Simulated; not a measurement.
# How long does CCSD(T) take for C4H3Cl2FS?

C4H3Cl2FS (SMILES FC(Cl)(Cl)CC=C=S) has 11 atoms, and is taken here as neutral and with spin multiplicity 1. A run at the CCSD(T)/def2-SVP level (139 basis functions) finished in 26 s, on 4 threads of an Arm Neoverse V2. Every run below took under a minute.

Neighbour distances include: C–Cl 1.79 to 1.80 Å, C–S 1.56 Å, C–F 1.35 Å, C–C 1.32 to 1.53 Å. Single points, computed with an electronic-structure code. Hardware for each run: 4 threads of an Arm Neoverse V2.
- MP2 (def2-TZVPP, 323 functions; 20 frozen orbitals): 13 s; energy −1570.69522 hartree, correlation energy −1.43604 hartree
- CCSD(T) (def2-SVP, 139 functions; 20 frozen orbitals): 26 s; energy −1569.71514 hartree, correlation energy −1.20956 hartree

No ratio is drawn from the two times, since the runs differ in settings.

Another geometry was used too. Neighbour distances include: C–Cl 1.78 to 1.79 Å, C–S 1.55 Å, C–F 1.35 Å, C–C 1.30 to 1.52 Å. Single point, run with an electronic-structure code. Settings: def2-SVP (139 functions); no search from other starts. r²SCAN-D4 took 2.1 s on 4 threads of an Arm Neoverse V2. Result: energy −1571.80066 hartree.

The CCSD(T)/def2-SVP run was launched with `dft run input.yaml --threads 4 --pin off --max-ram 7830MiB --events-out events.jsonl --progress --plain --runs-dir runs`.

Times are wall-clock times, each measured once on a host shared with other jobs, which makes it rough. The program was a development build of December 2026, and later builds may differ in speed. Unless noted, its times include a search for a lower state from other starts. The results hold for the settings shown, and need not be converged.
